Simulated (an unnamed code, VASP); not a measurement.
# Timings for Cu6: r²SCAN

The system is an interface cell of composition Cu6. A relaxation of the atoms and part of the cell at the r²SCAN level (6 atoms, 21×21×7 k mesh) took 53 s in the unnamed code, on 4 threads of an Intel Xeon 6975P-C (Granite Rapids).

Starting cell: 6 atoms, edges of 2.531, 2.531 and 12.397 Å, angles of 90°, 90° and 120°. Relaxation of the atoms and part of the cell, run with the unnamed code. Further output: fields on a grid. Settings: plane waves to 500 eV with PAW (an earlier set); a 21×21×7 k mesh; no spin polarisation. r²SCAN took 53 s on 4 threads of an Intel Xeon 6975P-C (Granite Rapids). Result: no gap.

Another structure of this composition: 6 atoms, edges of 2.566, 2.566 and 12.604 Å, angles of 90°, 90° and 120°. Single point with forces and stress, run with VASP 6.6.1. Settings: plane waves to 520 eV with PAW (Cu); a 21×21×7 k mesh; no spin polarisation; PBE. Result: no gap.

A busy host probably lengthened the run of PBE.

The r²SCAN run was launched with `dft run input.yaml --threads 4 --pin off --max-ram 10240MiB --backend cpu --events-out ev --progress --plain --runs-dir out`.

Each time is the wall time of a single run on a shared host, where other jobs can slow it. The unnamed code was a development build of December 2026, and later builds may differ in speed. Results belong to these settings; their convergence is not shown here.
